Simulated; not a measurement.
Timings for C2H3NO2: PBE, CCSD(T) and more

C2H3NO2 (SMILES C#N.O=CO) has 8 atoms, and is taken here as neutral and with spin multiplicity 1. A run at the CCSD(T)/def2-TZVPPD level (242 basis functions) finished in 30 s, on 4 threads of an AMD EPYC 9R45 (Zen 5).

Neighbour distances: C–O 1.20 to 1.33 Å, C–N 1.15 Å, O–H 0.97 Å, C–H 1.08 to 1.10 Å. No bond of normal length joins CHN and CH2O2, which come within 2.03 Å. Single points, run with an electronic-structure code. Each run used 4 threads of an AMD EPYC 9R45 (Zen 5).

Method     Basis                        Energy (hartree)  Correlation energy (hartree)  HOMO–LUMO gap (eV)  Wall time  Notes
BLYP-D4    def2-TZVPPD (242 functions)  −283.27682        –                             –                   0.65 s
PBE-D4     def2-TZVPPD (242 functions)  −283.00641        –                             –                   0.60 s
B97M-V     def2-TZVPPD (242 functions)  −283.26115        –                             –                   1.8 s
r²SCAN-D4  def2-TZVPPD (242 functions)  −283.16653        –                             –                   1.0 s
HF         STO-3G (28 functions)        −277.89507        –                             –                   0.05 s
HSE06-D4   def2-TZVPPD (242 functions)  −282.98592        –                             –                   0.85 s
PBE0-D4    def2-TZVPPD (242 functions)  −282.99958        –                             8.42                0.80 s
ωB97M-V    def2-TZVPPD (242 functions)  −283.23285        –                             –                   1.9 s
B2PLYP     def2-TZVPPD (242 functions)  −283.12386        –                             –                   1.6 s      5 frozen orbitals
MP2        def2-QZVPPD (420 functions)  −282.82488        −1.04186                      –                   5.5 s      5 frozen orbitals
CCSD(T)    def2-TZVPPD (242 functions)  −282.79957        −1.02813                      –                   30 s       5 frozen orbitals

With matching settings and hardware, ωB97M-V/def2-TZVPPD took about 1.1 times as long as B97M-V/def2-TZVPPD, B2PLYP/def2-TZVPPD about as long and CCSD(T)/def2-TZVPPD about 17 times. No ratio to B97M-V/def2-TZVPPD is drawn for HSE06-D4/def2-TZVPPD, PBE0-D4/def2-TZVPPD or MP2/def2-QZVPPD, because of different settings or a very short run.

The CCSD(T)/def2-TZVPPD run was launched with:
    dft run in.yaml --threads 4 --pin off --events-out ev --progress --plain --max-ram 9574MiB

Each time is the wall time of a single run on a shared host, where other jobs can slow it. The program was a development build of December 2026, and later builds may differ in speed. Unless noted, its times include a search for a lower state from other starts. Results belong to these settings; their convergence is not shown here.
